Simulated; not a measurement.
# How long does RPA@PBE take for ScSi?

ScSi has 2 atoms, and is taken here with a charge of +1 and with spin multiplicity 3, which need not be its ground state. A run at the RPA@PBE/def2-TZVPP level (106 basis functions) took 25 s, on one NVIDIA H100 GPU and 2 threads of an AMD EPYC 7R13 (Zen 3). Every run below took under a minute.

Neighbour distances: Sc–Si 2.49 Å. Single points, computed with an electronic-structure code. Settings: def2-TZVPP (106 functions); unrestricted.

| Method | Energy (hartree) | Correlation energy (hartree) | Wall time | Hardware | Notes |
| --- | --- | --- | --- | --- | --- |
| PBE | −1049.47061 | – | 5.5 s | 1 × NVIDIA H100 + 2 threads, AMD EPYC 7R13 (Zen 3) |  |
| r²SCAN | −1049.76881 | – | 9.5 s | 1 × NVIDIA H100 + 2 threads, AMD EPYC 7R13 (Zen 3) | also forces |
| HF | −1048.40182 | – | 55 s | 1 thread, AMD EPYC 7R13 (Zen 3) |  |
| B3LYP | −1049.86426 | – | 3.0 s | 1 × NVIDIA H100 + 2 threads, AMD EPYC 7R13 (Zen 3) |  |
| BHLYP | −1049.81331 | – | 5.5 s | 1 × NVIDIA H100 + 2 threads, AMD EPYC 7R13 (Zen 3) |  |
| ωB97M-V | −1049.75941 | – | 4.6 s | 1 × NVIDIA H100 + 2 threads, AMD EPYC 7R13 (Zen 3) | also forces |
| B2PLYP | −1049.46527 | – | 14 s | 1 × NVIDIA H100 + 2 threads, AMD EPYC 7R13 (Zen 3) | 14 frozen orbitals |
| RPA@PBE | −1048.61351 | −0.29341 | 25 s | 1 × NVIDIA H100 + 2 threads, AMD EPYC 7R13 (Zen 3) | 14 frozen orbitals |

No ratio to PBE is drawn for the higher levels, because of different settings or searches for a lower state. ⟨S²⟩ of the unrestricted determinant reaches 3.00, against 2.00 for a pure spin state.

The RPA@PBE run was launched with `dft run in.yaml --threads 2 --pin off --events-out ev --progress --plain --max-ram 16896MiB --backend cuda --devices 0, --max-vram 18GiB`.

Times are wall-clock times, each measured once on a host shared with other jobs, which makes it rough. Other jobs may have used the GPU too. The program was a development build of December 2026, and later builds may differ in speed. Unless noted, its times include a search for a lower state from other starts. Results belong to these settings; their convergence is not shown here.
